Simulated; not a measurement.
# Timings for C2H4B2: PBE, CCSD(T) and more

C2H4B2 has 8 atoms, and is taken here as neutral and with spin multiplicity 1. A run at the CCSD(T)/def2-TZVPP level (180 basis functions) finished in 34 s, on 2 threads of an Arm Neoverse V2.

Neighbour distances include: C–C 1.58 Å, B–C 1.38 to 1.86 Å, B–B 1.57 Å, C–H 1.07 to 1.10 Å. Single points, run with an electronic-structure code. Settings: def2-TZVPP (180 functions). Each run used 2 threads of an Arm Neoverse V2.
- PBE-D4: 1.8 s; energy −128.04235 hartree
- r²SCAN-D4: 3.9 s; energy −128.14459 hartree
- B3LYP-D4: 2.6 s; energy −128.24691 hartree
- PBE0-D4: 2.4 s; energy −128.06108 hartree, HOMO–LUMO gap 4.32 eV
- ωB97M-V: 7.5 s; energy −128.16353 hartree
- CCSD(T) (4 frozen orbitals): 34 s; energy −127.91058 hartree, correlation energy −0.57743 hartree

On like hardware and at like settings, r²SCAN-D4 took about 2.2 times as long as PBE-D4, ωB97M-V about 4.3 times and CCSD(T) about 19 times.

The CCSD(T) run was launched with `dft run in.yaml --threads 2 --pin off --events-out ev --progress --plain --max-ram 4352MiB`.

Each time is the wall time of a single run on a host shared with other jobs, which makes it rough. The times of the program are those of a development build of December 2026. Unless noted, its times include a search for a lower state from other starts. The results hold for the settings shown, and need not be converged.
